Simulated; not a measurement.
# Timings for C2H9GeO2: HF and r²SCAN

C2H9GeO2 (SMILES CC[O][GeH2][OH2+]) has 14 atoms, and is taken here with a charge of +1 and with spin multiplicity 1. A run at the r²SCAN-D4/def2-SVP level (133 basis functions) needed 3.9 s, on 2 threads of an Intel Xeon at 2.5 GHz (Skylake/Cascade Lake). Every run below took under ten seconds.

Neighbour distances include: Ge–O 1.68 to 2.10 Å, C–O 1.45 Å, C–C 1.51 Å, Ge–H 1.51 Å. Single points, run with an electronic-structure code. Each one ran with 2 threads of an Intel Xeon at 2.5 GHz (Skylake/Cascade Lake).

| Method | Basis | Energy (hartree) | Wall time | Notes |
| --- | --- | --- | --- | --- |
| r²SCAN-D4 | def2-SVP (133 functions) | −2308.25629 | 3.9 s | no search from other starts |
| HF | STO-3G (47 functions) | −2279.35338 | 0.78 s |  |

No cost ratio is given, since the runs differ in settings.

The r²SCAN-D4/def2-SVP run was launched with `dft run input.yaml --threads 2 --pin off --max-ram 4350MiB --events-out events.jsonl --progress --plain --runs-dir runs`.

Each time is the wall time of a single run on a host shared with other jobs, which makes it rough. The program was a development build of December 2026, and later builds may differ in speed. Unless noted, its times include a search for a lower state from other starts. The results hold for the settings shown, and need not be converged.
